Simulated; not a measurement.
# CH6BFMgSi: results and run times by method

CH6BFMgSi has 11 atoms, and is taken here as neutral and with spin multiplicity 1. A run at the r²SCAN-D4/def2-SVP level (108 basis functions) finished in 2.4 s, on 2 threads of an Arm Neoverse V1. Every run below took under ten seconds.

Neighbour distances include: Mg–F 1.93 Å, Si–C 1.86 Å, Mg–C 2.27 Å, Mg–B 2.23 Å. Single points, computed with an electronic-structure code. Each one ran with 2 threads of an Arm Neoverse V1.
- r²SCAN-D4 (def2-SVP, 108 functions; no search from other starts): 2.4 s; energy −655.58777 hartree
- HF (STO-3G, 39 functions): 0.18 s; energy −646.08892 hartree

No ratio is drawn from the two times, since the runs differ in settings.

The r²SCAN-D4/def2-SVP run was launched with `dft run input.yaml --threads 2 --pin off --max-ram 4350MiB --events-out events.jsonl --progress --plain --runs-dir runs`.

Times are wall-clock times, each measured once on a host shared with other jobs, which makes it rough. The times of the program are those of a development build of December 2026. Unless noted, its times include a search for a lower state from other starts. The results hold for the settings shown, and need not be converged.
